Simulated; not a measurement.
# The cost of calculations on Hf2P2

Hf2P2 has 4 atoms, and is taken here with a charge of +1 and with spin multiplicity 2. A run at the PBE0-D4/def2-TZVP level (154 basis functions) finished in 9.5 s, on 4 threads of an Arm Neoverse N1, building on an earlier run. Every run below took under a minute.

Neighbour distances: Hf–Hf 2.72 Å, Hf–P 2.42 Å. Single points, computed with an electronic-structure code. Settings: unrestricted; no search from other starts; core potential. Each run used 4 threads of an Arm Neoverse N1.
- PBE-D4 (def2-TZVP, 154 functions; started from an earlier run): 5.5 s; energy −778.24979 hartree
- r²SCAN-D4 (def2-TZVP, 154 functions; started from an earlier run): 17 s; energy −778.48944 hartree
- B3LYP-D3(BJ)-ATM (def2-SVPD, 118 functions; also forces): 9.0 s; energy −778.31799 hartree
- PBE0-D4 (def2-TZVP, 154 functions; started from an earlier run): 9.5 s; energy −778.21575 hartree

No ratio to PBE-D4/def2-TZVP is drawn for r²SCAN-D4/def2-TZVP, B3LYP-D3(BJ)-ATM/def2-SVPD or PBE0-D4/def2-TZVP, because of different settings or a start from an earlier run.

The PBE0-D4/def2-TZVP run was launched with `dft run in.yaml --threads 4 --pin off --events-out ev --progress --plain --max-ram 3916MiB`.

Times are wall-clock times, each measured once on a shared host, where other jobs can slow it. The times of the program are those of a development build of December 2026. The results hold for the settings shown, and need not be converged.
